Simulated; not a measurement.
# CuZn16Si15P32: results and run times by method

The system is a supercell of composition CuZn16Si15P32 with a charge of −2 per cell. A run at the HSE06 level (64 atoms, 1×1×1 shifted k mesh) needed 63 s, on one NVIDIA GB300 GPU and 8 threads of an Arm Neoverse V2. Every run below took under five minutes.

Cell: 64 atoms, edges of 10.705, 10.705 and 10.445 Å, angles of 90°, 18.70 Å³ per atom. Single point with forces, populations and analysis of states, computed with an electronic-structure code. Settings: plane waves to 420 eV with PAW; a 1×1×1 shifted k mesh; spin-polarised; symmetry off. HSE06 took 63 s on one NVIDIA GB300 GPU and 8 threads of an Arm Neoverse V2. Result: largest force 0.469 eV/Å.

At one k point in this cell, the results of HSE06 may be off.

Starting cell: 64 atoms, edges of 10.705, 10.705 and 10.445 Å, angles of 90°, 18.70 Å³ per atom. Its atoms' positions may differ from those above. Relaxation of the atoms, run with an electronic-structure code. Further output: populations. Settings: plane waves to 420 eV with PAW; a 1×1×1 shifted k mesh; spin-polarised; symmetry off. PBEsol took 15 s on one NVIDIA GB300 GPU and 8 threads of an Arm Neoverse V2. Result: gap 0.12 eV, net moment 1.00 μB.

The HSE06 run was launched with `dft run in.yaml --threads 8 --pin off --max-ram 118750MiB --runs-dir r --events-out ev --progress --plain --backend cuda --devices 0,`.

Each time is the wall time of a single run on a host shared with other jobs, which makes it rough. Other jobs may have used the GPU too. The times of the program are those of a development build of December 2026. With spin, its times can include a search for a lower state. Gaps lie between the cell's highest filled and lowest empty level on the k mesh. The results hold for the settings shown, and need not be converged.
